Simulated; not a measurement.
# How long does HSE06 take for MgZn3O4?

The system is a periodic cell of composition MgZn3O4. A run at the HSE06 level (64 atoms, 1×1×1 shifted k mesh) took 4.8 min, on 7 threads of an Arm Neoverse V2.

Cell: 64 atoms, space group P1, edges of 8.507 Å, angles of 90°, 9.62 Å³ per atom. Single point with forces, populations and analysis of states, computed with an electronic-structure code. Settings: plane waves to 420 eV with PAW; a 1×1×1 shifted k mesh; no spin polarisation; symmetry off. HSE06 took 4.8 min on 7 threads of an Arm Neoverse V2. Result: gap 4.58 eV, largest force 0.090 eV/Å.

Starting cell: 64 atoms, space group P1, edges of 8.505 Å, angles of 90°, 9.61 Å³ per atom. Relaxation of the atoms and part of the cell, run with an electronic-structure code. Further output: populations. Settings: plane waves to 420 eV with PAW; a 1×1×1 shifted k mesh; no spin polarisation; symmetry off. PBEsol took 46 s on 7 threads of an Arm Neoverse V2. Result: relaxed volume 9.62 Å³/atom, gap 2.73 eV.

The HSE06 run was launched with `dft run in.yaml --threads 7 --pin off --max-ram 13300MiB --runs-dir r --events-out ev --progress --plain`.

Times are wall-clock times, each measured once on a shared host, where other jobs can slow it. The times of the program are those of a development build of December 2026. Gaps are read on the k mesh, which can miss the band edges. The 1×1×1 mesh is coarse, and a denser one would cost more. Results belong to these settings; their convergence is not shown here.
